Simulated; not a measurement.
# Timings for CuTeOF: HF and r²SCAN

CuTeOF (SMILES O=[Te+][Cu-][F]) has 4 atoms, and is taken here as neutral and with spin multiplicity 1. A run at the r²SCAN-D4/def2-SVP level (85 basis functions) took 2.4 s, on 2 threads of an Arm Neoverse V1.

Neighbour distances: Cu–Te 2.43 Å, Te–O 1.80 Å, Cu–F 1.68 Å. Single points, run with an electronic-structure code. Each run used 2 threads of an Arm Neoverse V1.

| Method | Basis | Energy (hartree) | Wall time | Notes |
| --- | --- | --- | --- | --- |
| r²SCAN-D4 | def2-SVP (85 functions) | −2083.19806 | 2.4 s | no search from other starts; core potential |
| HF | STO-3G (55 functions) | −8339.17431 | 6.9 s |  |

No cost ratio is given, since the runs differ in settings.

The r²SCAN-D4/def2-SVP run was launched with `dft run input.yaml --threads 2 --pin off --max-ram 4350MiB --events-out events.jsonl --progress --plain --runs-dir runs`.

Each time is the wall time of a single run on a host shared with other jobs, which makes it rough. The program was a development build of December 2026, and later builds may differ in speed. Unless noted, its times include a search for a lower state from other starts. Results belong to these settings; their convergence is not shown here.
